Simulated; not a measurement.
# What PBE and r²SCAN cost for C2H3AlClF

C2H3AlClF (SMILES C=[C](F)[AlH][Cl]) has 8 atoms, and is taken here as neutral and with spin multiplicity 1. A geometry optimisation at the r²SCAN/def2-SVP level (93 basis functions) needed 23 s, on 2 threads of an Arm Neoverse V2. Every run below took under a minute.

Neighbour distances at the start include: Al–Cl 2.28 Å, Al–C 1.95 Å, C–F 1.33 Å, C–C 1.29 Å. Geometry optimisations, run with an electronic-structure code.

| Method | Basis | Energy (hartree) | Dipole (D) | Wall time | Hardware | Notes |
| --- | --- | --- | --- | --- | --- | --- |
| PBE-D4 | def2-SVP (93 functions) | −879.64770 | 0.47 | 29 s | 2 threads, Arm Neoverse V1 | unrestricted |
| r²SCAN | def2-SVP (93 functions) | −880.02216 | 0.42 | 23 s | 2 threads, Arm Neoverse V2 |  |
| PBE0 | STO-3G (36 functions) | −869.80980 | 2.19 | 18 s | 1 thread, Arm Neoverse V1 |  |

No ratio to PBE-D4/def2-SVP is drawn for r²SCAN/def2-SVP or PBE0/STO-3G, since the runs differ in hardware and settings.

The r²SCAN/def2-SVP run was launched with `dft run input.yaml --threads 2 --pin off --max-ram 3072MiB --backend cpu --events-out ev --progress --plain --runs-dir out`.

Times are wall-clock times, each measured once on a host shared with other jobs, which makes it rough. The times of the program are those of a development build of December 2026. Unless noted, its times include a search for a lower state from other starts. Results belong to these settings; their convergence is not shown here.
